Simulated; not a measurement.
# Timings for CuSn7O15: PBE, HSE06 and more

The system is a supercell of composition CuSn7O15. A run at the HSE06 level (23 atoms, 1×1×1 shifted k mesh) finished in 56 s, on 8 threads of an Intel Xeon Platinum 8259CL (Cascade Lake), building on an earlier run. Every run below took under a minute.

Cell: 23 atoms, edges of 6.827, 6.827 and 6.476 Å, angles of 90°, 13.12 Å³ per atom. Single points with forces, run with an electronic-structure code. Settings: a 1×1×1 shifted k mesh; spin-polarised; total moment held. Each one ran with 8 threads of an Intel Xeon Platinum 8259CL (Cascade Lake).

| Method | Basis | Gap (eV) | Largest force (eV/Å) | Net moment (μB) | Wall time | Notes |
| --- | --- | --- | --- | --- | --- | --- |
| PBE | PAW (an earlier set), 550 eV | 1.01 | 0.008 | 1.00 | 5.3 s |  |
| r²SCAN | PAW (an earlier set), 500 eV | 1.75 | 0.410 | 1.00 | 7.6 s |  |
| HSE06 | PAW (an earlier set), 420 eV | 3.17 | 0.908 | 1.00 | 56 s | started from an earlier run; also populations, field gradients and analysis of states |

No ratio to PBE is drawn for r²SCAN or HSE06, since the runs differ in settings.

The HSE06 run was launched with `dft run input.yaml --threads 8 --pin off --max-ram 18841MiB --backend cpu --events-out ev --progress --plain --runs-dir out`.

Times are wall-clock times, each measured once on a host shared with other jobs, which makes it rough. The program was a development build of December 2026, and later builds may differ in speed. With spin, its times can include a search for a lower state. Gaps lie between the cell's highest filled and lowest empty level on the k mesh. The 1×1×1 mesh is coarse, and a denser one would cost more. Results belong to these settings; their convergence is not shown here.
